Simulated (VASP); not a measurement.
# CsGaH4 at 2 levels of theory: results, times and hardware

The system is a periodic cell of composition CsGaH4. A run at the r²SCAN level (24 atoms, 3×5×4 k mesh) needed 37 min in VASP, with 1 MPI rank on an Intel Xeon Platinum 8488C (Sapphire Rapids).

Cell: 24 atoms, space group Pnma, edges of 10.196, 6.105 and 8.112 Å, angles of 90°, 21.04 Å³ per atom. Single points with forces, stress and field gradients, run with VASP 6.6.1. Settings: plane waves to 520 eV with PAW (Cs_sv, Ga_d, H); a 3×5×4 k mesh; no spin polarisation. Hardware for each run: 1 MPI rank on an Intel Xeon Platinum 8488C (Sapphire Rapids).
- PBE: 14 min; gap 4.87 eV, pressure −0.1 GPa, largest force 0.094 eV/Å
- r²SCAN: 37 min; gap 5.39 eV, pressure −0.9 GPa, largest force 0.073 eV/Å

On like hardware and at like settings, r²SCAN took about 2.8 times as long as PBE. The gap is 0.52 eV wider with r²SCAN than with PBE. The time of r²SCAN includes a first step with PBE, which took 8.9 min.

Each step of the r²SCAN run was launched with `mpirun -np 1 vasp_std > vasp.out`.

Times are wall-clock times, each measured once on a shared host, where other jobs can slow it. Gaps are read on the k mesh, which can miss the band edges. The results hold for the settings shown, and need not be converged.
